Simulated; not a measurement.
# What PBE0 and CCSD(T) cost for CH9N4Ta

CH9N4Ta (SMILES C[N]=[Ta]([NH2])([NH2])[NH2]) has 15 atoms, and is taken here as neutral and with spin multiplicity 3, which need not be its ground state. A run at the CCSD(T)/def2-SVP level (147 basis functions) needed 8.7 min, on 2 threads of an Arm Neoverse V1. Every run below took under ten minutes.

Neighbour distances: Ta–N 1.97 to 2.00 Å, C–N 1.40 Å, N–H 1.02 Å, C–H 1.11 Å. Single points, run with an electronic-structure code. Settings: unrestricted; core potential. Each run used 2 threads of an Arm Neoverse V1.

| Method | Basis | Energy (hartree) | Correlation energy (hartree) | Wall time | Notes |
| --- | --- | --- | --- | --- | --- |
| MP2 | def2-TZVPP (337 functions) | −318.86065 | −1.38750 | 89 s | 5 frozen orbitals |
| CCSD(T) | def2-SVP (147 functions) | −318.29953 | −1.15967 | 8.7 min | 5 frozen orbitals |

No ratio is drawn from the two times, since the runs differ in settings.

Another geometry was used too. Neighbour distances: Ta–N 1.78 to 2.00 Å, C–N 1.42 Å, N–H 1.02 Å, C–H 1.11 Å. Single point, run with an electronic-structure code. Settings: def2-SVPD (207 functions); unrestricted; core potential. PBE0 took 4.8 min on 2 threads of an Arm Neoverse V1. Result: energy −319.02378 hartree.

The CCSD(T)/def2-SVP run was launched with `dft run input.yaml --threads 2 --pin off --max-ram 6090MiB --events-out events.jsonl --progress --plain --runs-dir runs`.

Each time is the wall time of a single run on a host shared with other jobs, which makes it rough. The times of the program are those of a development build of December 2026. Unless noted, its times include a search for a lower state from other starts. Results belong to these settings; their convergence is not shown here.
